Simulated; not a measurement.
# The cost of calculations on C3H10GeZn

C3H10GeZn (SMILES [CH3][Zn][CH2][CH2][GeH3]) has 15 atoms, and is taken here as neutral and with spin multiplicity 1. A run at the CCSD(T)/def2-TZVPP level (345 basis functions) needed 17 s, on one NVIDIA H100 GPU and 2 threads of an AMD EPYC 7R13 (Zen 3). Every run below took under a minute.

Neighbour distances include: Ge–C 1.96 Å, Zn–C 1.94 to 1.96 Å, C–C 1.53 Å, Ge–H 1.54 to 1.55 Å. Single points, computed with an electronic-structure code. Hardware for each run: one NVIDIA H100 GPU and 2 threads of an AMD EPYC 7R13 (Zen 3).

| Method | Basis | Energy (hartree) | Correlation energy (hartree) | HOMO–LUMO gap (eV) | Dipole (D) | Wall time | Notes |
| --- | --- | --- | --- | --- | --- | --- | --- |
| LDA | def2-TZVPP (345 functions) | −3969.54455 | – | 4.83 | – | 4.1 s |  |
| BLYP-D4 | def2-TZVPP (345 functions) | −3976.84000 | – | 4.82 | – | 9.5 s |  |
| B97M-V | def2-TZVPP (345 functions) | −3976.02035 | – | 5.19 | – | 6.5 s |  |
| r²SCAN-D4 | def2-TZVPP (345 functions) | −3976.66139 | – | 5.44 | 0.92 | 8.5 s | also forces |
| CAM-B3LYP-D4 | def2-TZVPP (345 functions) | −3976.92636 | – | 8.81 | – | 11 s |  |
| HSE06-D4 | def2-TZVPP (345 functions) | −3976.09400 | – | 5.99 | – | 11 s |  |
| PBE0-D4 | def2-TZVPP (345 functions) | −3976.10409 | – | 6.74 | – | 5.5 s |  |
| PBE-QIDH | def2-TZVPP (345 functions) | −3975.50720 | – | – | – | 8.5 s | 21 frozen orbitals |
| MP2 | def2-QZVPP (660 functions) | −3974.34769 | −1.65646 | – | – | 9.5 s | 21 frozen orbitals |
| RPA@PBE | def2-TZVPP (345 functions) | −3974.50781 | −1.99987 | – | – | 6.5 s | 21 frozen orbitals |
| CCSD(T) | def2-TZVPP (345 functions) | −3973.97122 | −1.36897 | – | – | 17 s | 21 frozen orbitals |

No ratio to LDA/def2-TZVPP is drawn for the higher levels, because of different settings or a GPU on a shared host.

The CCSD(T)/def2-TZVPP run was launched with `dft run in.yaml --threads 2 --pin off --events-out ev --progress --plain --max-ram 32768MiB --backend cuda --devices 0, --max-vram 18GiB`.

Each time is the wall time of a single run on a host shared with other jobs, which makes it rough. Other jobs may have used the GPU too. The times of the program are those of a development build of December 2026. Unless noted, its times include a search for a lower state from other starts. The results hold for the settings shown, and need not be converged.
